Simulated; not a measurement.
The cost of calculations on C2H5Se

C2H5Se (SMILES [CH2+][Se]C) has 8 atoms, and is taken here with a charge of +1 and with spin multiplicity 1. A run at the CCSD(T)/def2-TZVPP level (180 basis functions) needed 51 s, on 2 threads of an Arm Neoverse V2. Every run below took under a minute.

Neighbour distances: C–Se 1.74 to 1.93 Å, C–H 1.09 Å. Single points, computed with an electronic-structure code. Settings: def2-TZVPP (180 functions). Each one ran with 2 threads of an Arm Neoverse V2.

Method     Energy (hartree)  Correlation energy (hartree)  HOMO–LUMO gap (eV)  Wall time  Notes
PBE-D4     −2480.02081       –                             –                   1.6 s
r²SCAN-D4  −2480.42526       –                             –                   3.6 s
B3LYP-D4   −2480.53459       –                             –                   2.4 s
PBE0-D4    −2480.10507       –                             5.90                2.4 s
ωB97M-V    −2480.29970       –                             –                   7.0 s
CCSD(T)    −2478.88029       −0.65812                      –                   51 s       11 frozen orbitals

At the same numerical settings on the same kind of machine, r²SCAN-D4 took about 2.3 times as long as PBE-D4, ωB97M-V about 4.5 times and CCSD(T) about 33 times.

The CCSD(T) run was launched with:
    dft run in.yaml --threads 2 --pin off --events-out ev --progress --plain --max-ram 4352MiB

Each time is the wall time of a single run on a shared host, where other jobs can slow it. The times of the program are those of a development build of December 2026. Unless noted, its times include a search for a lower state from other starts. The results hold for the settings shown, and need not be converged.
